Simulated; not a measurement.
# MoB6: results and run times by method

MoB6 has 7 atoms, and is taken here as neutral and with spin multiplicity 1. A run at the PBE0-D4/def2-TZVP level (226 basis functions) finished in 3.4 s, on 4 threads of an Arm Neoverse V2. Every run below took under ten seconds.

Neighbour distances: Mo–B 1.96 to 2.80 Å, B–B 1.56 to 1.75 Å. Single points, run with an electronic-structure code. Settings: def2-TZVP (226 functions); no search from other starts; core potential. Each run used 4 threads of an Arm Neoverse V2.
- PBE-D4 (started from an earlier run): 2.6 s; energy −216.94686 hartree, HOMO–LUMO gap 0.92 eV
- r²SCAN-D4 (started from an earlier run): 5.5 s; energy −217.06900 hartree, HOMO–LUMO gap 1.35 eV
- PBE0-D4: 3.4 s; energy −216.90563 hartree, HOMO–LUMO gap 2.96 eV

No ratio to PBE-D4 is drawn for r²SCAN-D4 or PBE0-D4, because of different settings or a start from an earlier run.

The PBE0-D4 run was launched with `dft run in.yaml --threads 4 --pin off --events-out ev --progress --plain --max-ram 4787MiB`.

Each time is the wall time of a single run on a host shared with other jobs, which makes it rough. The program was a development build of December 2026, and later builds may differ in speed. Results belong to these settings; their convergence is not shown here.
